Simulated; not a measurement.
# Timings for MoMn2N3: PBE and r²SCAN

The system is a crystal of composition MoMn2N3. A run at the r²SCAN level (6 atoms, 12×12×4 k mesh) took 41 s, on 1 thread of an Intel Xeon 6975P-C (Granite Rapids). Every run below took under a minute.

Cell: 6 atoms, space group P-3m1, edges of 2.894, 2.894 and 7.572 Å, angles of 90°, 90° and 120°, 9.15 Å³ per atom. Single points with forces, stress and populations, run with an electronic-structure code. Settings: a 12×12×4 k mesh; spin-polarised. Each run used 1 thread of an Intel Xeon 6975P-C (Granite Rapids).

| Method | Basis | Gap (eV) | Pressure (GPa) | Largest force (eV/Å) | Net moment (μB) | Wall time | Notes |
| --- | --- | --- | --- | --- | --- | --- | --- |
| PBE | PAW, 420 eV | none | 0.0 | 0.001 | 5.83 | 49 s | started from an earlier run; also bands on a path, DOS, Bader charges and fields on a grid |
| r²SCAN | PAW, 500 eV | none | 8.6 | 1.101 | 7.33 | 41 s |  |

No cost ratio is given, since the runs differ in settings.

The r²SCAN run was launched with `dft run input.yaml --threads 1 --pin off --max-ram 2560MiB --backend cpu --events-out ev --progress --plain --runs-dir out`.

Each time is the wall time of a single run on a host shared with other jobs, which makes it rough. The times of the program are those of a development build of December 2026. With spin, its times can include a search for a lower state. Some runs may not have reached the lowest state. Results belong to these settings; their convergence is not shown here.
